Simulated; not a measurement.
# What r²SCAN and CCSD(T) cost for AlSiSO

AlSiSO (SMILES [Al][O][Si]#[S+]) has 4 atoms, and is taken here with a charge of +1 and with spin multiplicity 1. A run at the CCSD(T)/def2-TZVPP level (157 basis functions) took 37 s, on 1 thread of an AMD EPYC (Zen 3).

Neighbour distances: Si–S 1.90 Å, Si–O 1.56 Å, Al–O 1.89 Å. Single points, computed with an electronic-structure code. Each one ran with 1 thread of an AMD EPYC (Zen 3).

| Method | Basis | Energy (hartree) | Correlation energy (hartree) | HOMO–LUMO gap (eV) | Wall time | Notes |
| --- | --- | --- | --- | --- | --- | --- |
| PBE0 | def2-TZVPD (172 functions) | −1004.74533 | – | 4.16 | 18 s | also forces |
| CCSD(T) | def2-TZVPP (157 functions) | −1003.72317 | −0.58787 | – | 37 s | 16 frozen orbitals |

No ratio is drawn from the two times, since the runs differ in settings.

Another geometry was used too. Neighbour distances: Si–S 1.96 Å, Si–O 1.56 Å, Al–O 1.78 Å. Single point, computed with an electronic-structure code. Settings: def2-SVP (68 functions); no search from other starts. r²SCAN-D4 took 3.6 s on 1 thread of an AMD EPYC (Zen 3). Result: energy −1004.65880 hartree.

The CCSD(T)/def2-TZVPP run was launched with `dft run input.yaml --threads 1 --pin off --max-ram 2610MiB --events-out events.jsonl --progress --plain --runs-dir runs`.

Each time is the wall time of a single run on a shared host, where other jobs can slow it. The times of the program are those of a development build of December 2026. Unless noted, its times include a search for a lower state from other starts. Results belong to these settings; their convergence is not shown here.
